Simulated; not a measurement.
# Sn4Te3Se at 3 levels of theory: results, times and hardware

The system is a crystal of composition Sn4Te3Se. A relaxation of cell and atoms at the r²SCAN level (8 atoms, 8×8×6 k mesh) took 11 min, on 4 threads of an Intel Xeon at 2.7 GHz.

Starting cell: 8 atoms, space group C2/m, edges of 4.443, 7.696 and 7.696 Å, angles of 99.6°, 90° and 106.8°, 31.01 Å³ per atom. Relaxations of cell and atoms, run with an electronic-structure code. Settings: an 8×8×6 k mesh; no spin polarisation. Hardware for each run: 4 threads of an Intel Xeon at 2.7 GHz.

| Method | Basis | Relaxed volume (Å³/atom) | Gap (eV) | Wall time | Notes |
| --- | --- | --- | --- | --- | --- |
| PBE | PAW, 420 eV | 31.56 | 0.01 | 5.5 min | also fields on a grid |
| PBEsol | PAW, 420 eV | 29.81 | 0.18 | 5.4 min | also fields on a grid |
| r²SCAN | PAW, 500 eV | 30.97 | none | 11 min |  |

No ratio to PBE is drawn for r²SCAN, since the runs differ in settings.

The r²SCAN run was launched with `dft run input.yaml --threads 4 --pin off --max-ram 6144MiB --backend cpu --events-out ev --progress --plain --runs-dir out`.

Times are wall-clock times, each measured once on a host shared with other jobs, which makes it rough. The times of the program are those of a development build of December 2026. Gaps are read on the k mesh, which can miss the band edges. Results belong to these settings; their convergence is not shown here.
